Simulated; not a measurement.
C2H2BClLiSe at 2 levels of theory: results, times and hardware

C2H2BClLiSe has 8 atoms, and is taken here with a charge of +1 and with spin multiplicity 1. A run at the B3LYP-D4/def2-SVP level (111 basis functions) finished in 5.2 s, on 1 thread of an Arm Neoverse V2.

Neighbour distances include: C–Se 1.86 Å, C–Cl 1.71 Å, C–C 1.36 Å, B–C 1.47 to 1.50 Å. No bond of normal length joins C2H2BClSe and Li, which come within 4.48 Å. Single point with forces, computed with an electronic-structure code. Settings: def2-SVP (111 functions). B3LYP-D4 took 5.2 s on 1 thread of an Arm Neoverse V2. Result: energy −2970.80132 hartree.

Another geometry was used too. Neighbour distances include: C–Se 1.86 Å, C–Cl 1.70 Å, C–C 1.34 Å, B–C 1.46 to 1.49 Å. No bond of normal length joins C2H2BClSe and Li, which come within 2.40 Å. Single point with forces, run with an electronic-structure code. Settings: def2-SVP (111 functions). HF took 2.6 s on 1 thread of an Arm Neoverse V2. Result: energy −2967.58954 hartree.

The B3LYP-D4 run was launched with:
    dft run input.yaml --threads 1 --pin off --max-ram 2560MiB --backend cpu --events-out ev --progress --plain --runs-dir out

Each time is the wall time of a single run on a host shared with other jobs, which makes it rough. The program was a development build of December 2026, and later builds may differ in speed. Unless noted, its times include a search for a lower state from other starts. The results hold for the settings shown, and need not be converged.
